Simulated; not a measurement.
# Sr3O3 at 3 levels of theory: results, times and hardware

Sr3O3 has 6 atoms, and is taken here as neutral and with spin multiplicity 3, which need not be its ground state. A run at the PBE0-D4/def2-TZVP level (192 basis functions) needed 20 s, on 4 threads of an Arm Neoverse V2. Every run below took under a minute.

Neighbour distances: Sr–Sr 3.38 to 4.24 Å, Sr–O 2.11 to 2.47 Å. Single points, run with an electronic-structure code. Settings: def2-TZVP (192 functions); unrestricted; no search from other starts; core potential. Each run used 4 threads of an Arm Neoverse V2.
- PBE-D4 (started from an earlier run): 16 s; energy −317.84385 hartree
- r²SCAN-D4 (started from an earlier run): 30 s; energy −317.99619 hartree
- PBE0-D4: 20 s; energy −317.77849 hartree

No ratio to PBE-D4 is drawn for r²SCAN-D4 or PBE0-D4, because of different settings or a start from an earlier run.

The PBE0-D4 run was launched with `dft run in.yaml --threads 4 --pin off --events-out ev --progress --plain --max-ram 3916MiB`.

Each time is the wall time of a single run on a shared host, where other jobs can slow it. The program was a development build of December 2026, and later builds may differ in speed. Results belong to these settings; their convergence is not shown here.
